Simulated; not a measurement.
# The cost of calculations on AlNH5

AlNH5 has 7 atoms, and is taken here as neutral and with spin multiplicity 2. A geometry optimisation at the BHLYP-D4/def2-SVP level (57 basis functions) needed 12 s, on 1 thread of an Arm Neoverse V2. Every run below took under a minute.

Neighbour distances at the start: Al–N 1.86 Å, Al–H 1.59 to 1.64 Å, N–H 1.03 Å. Geometry optimisation, computed with an electronic-structure code. Settings: def2-SVP (57 functions); unrestricted. BHLYP-D4 took 12 s on 1 thread of an Arm Neoverse V2. Result: energy −299.97132 hartree, dipole 3.44 D.

Neighbour distances at the start: Al–N 1.91 Å, Al–H 1.59 to 1.60 Å, N–H 1.03 Å. Geometry optimisation, computed with an electronic-structure code. Settings: def2-SVP (57 functions); unrestricted. BLYP-D4 took 7.5 s on 1 thread of an Intel Xeon 6975P-C (Granite Rapids). Result: energy −299.98632 hartree, dipole 3.14 D.

The BHLYP-D4 run was launched with `dft run input.yaml --threads 1 --pin off --max-ram 2048MiB --backend cpu --events-out ev --progress --plain --runs-dir out`.

Times are wall-clock times, each measured once on a host shared with other jobs, which makes it rough. The program was a development build of December 2026, and later builds may differ in speed. Unless noted, its times include a search for a lower state from other starts. The results hold for the settings shown, and need not be converged.
